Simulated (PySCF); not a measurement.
# What WP04 and PBE0 cost for C4H6Cl4

C4H6Cl4 (SMILES ClCCCC(Cl)(Cl)Cl) has 14 atoms, and is taken here as neutral and with spin multiplicity 1. A run at the PBE0/def2-SVP level (158 basis functions) took 10 s in PySCF, on 1 thread of an Arm Neoverse V1.

Neighbour distances: C–Cl 1.77 to 1.79 Å, C–C 1.52 to 1.53 Å, C–H 1.09 Å. NMR calculation, run with PySCF 2.14.0 (with in-house routines). Settings: pcSseg-1 (194 functions); density fitting; continuum solvent, acetonitrile. WP04 took 29 s on 1 thread of an Arm Neoverse V1. Result: mean C shielding 103.7 ppm, mean H shielding 28.82 ppm, HOMO–LUMO gap 6.55 eV.

The geometry is the same as above. Single point, computed with PySCF 2.14.0 (with in-house routines). Settings: def2-SVP (158 functions); density fitting; continuum solvent, acetonitrile. PBE0 took 10 s on 1 thread of an Arm Neoverse V1. Result: energy −1995.35758 hartree, HOMO–LUMO gap 8.18 eV, dipole 2.01 D.

Times are wall-clock times, each measured once on a shared host, where other jobs can slow it. The results hold for the settings shown, and need not be converged.
